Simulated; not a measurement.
TiAs: results and run times by method

The system is a crystal of composition TiAs. A relaxation of cell and atoms at the r²SCAN level (2 atoms, 18×18×18 k mesh) finished in 79 s, on 1 thread of a virtual AMD Turin (Zen 5).

Starting cell: 2 atoms, space group Fm-3m, edges of 3.694 Å, angles of 60°, 17.82 Å³ per atom. Relaxations of cell and atoms, run with an electronic-structure code. Settings: an 18×18×18 k mesh; no spin polarisation.

Method  Basis        Relaxed volume (Å³/atom)  Gap (eV)  Wall time  Hardware
PBE     PAW, 420 eV  17.47                     none      32 s       1 thread, Arm Neoverse V1
r²SCAN  PAW, 500 eV  17.30                     none      79 s       1 thread, virtual AMD Turin (Zen 5)

No cost ratio is given, since the runs differ in hardware and settings.

The r²SCAN run was launched with:
    dft run input.yaml --threads 1 --pin off --max-ram 3072MiB --backend cpu --events-out ev --progress --plain --runs-dir out

Times are wall-clock times, each measured once on a host shared with other jobs, which makes it rough. The times of the program are those of a development build of December 2026. Results belong to these settings; their convergence is not shown here.
